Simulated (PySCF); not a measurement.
# Timings for C7H12Ge: KT2 and PBE0

C7H12Ge (SMILES C=[C](C)[GeH]1[CH2]C=C[CH2]1) has 20 atoms, and is taken here as neutral and with spin multiplicity 1. An NMR calculation at the PBE0/pcSseg-1 level (220 basis functions) needed 2.4 min in PySCF, on 1 thread of an Intel Xeon at 2.5 GHz. Every run below took under five minutes.

Neighbour distances: Ge–C 1.95 to 1.98 Å, C–C 1.34 to 1.50 Å, Ge–H 1.54 Å, C–H 1.09 to 1.10 Å. NMR calculations, run with PySCF 2.14.0 (with in-house routines). Settings: pcSseg-1 (220 functions); density fitting. Hardware for each run: 1 thread of an Intel Xeon at 2.5 GHz.

| Method | Mean C shielding (ppm) | Mean H shielding (ppm) | HOMO–LUMO gap (eV) | Wall time | Notes |
| --- | --- | --- | --- | --- | --- |
| KT2 | 98.9 | 27.76 | 4.97 | 2.9 min |  |
| PBE0 | 94.9 | 27.85 | 7.04 | 2.4 min | also field gradients |

No cost ratio is given, since the runs differ in settings.

Times are wall-clock times, each measured once on a host shared with other jobs, which makes it rough. The results hold for the settings shown, and need not be converged.
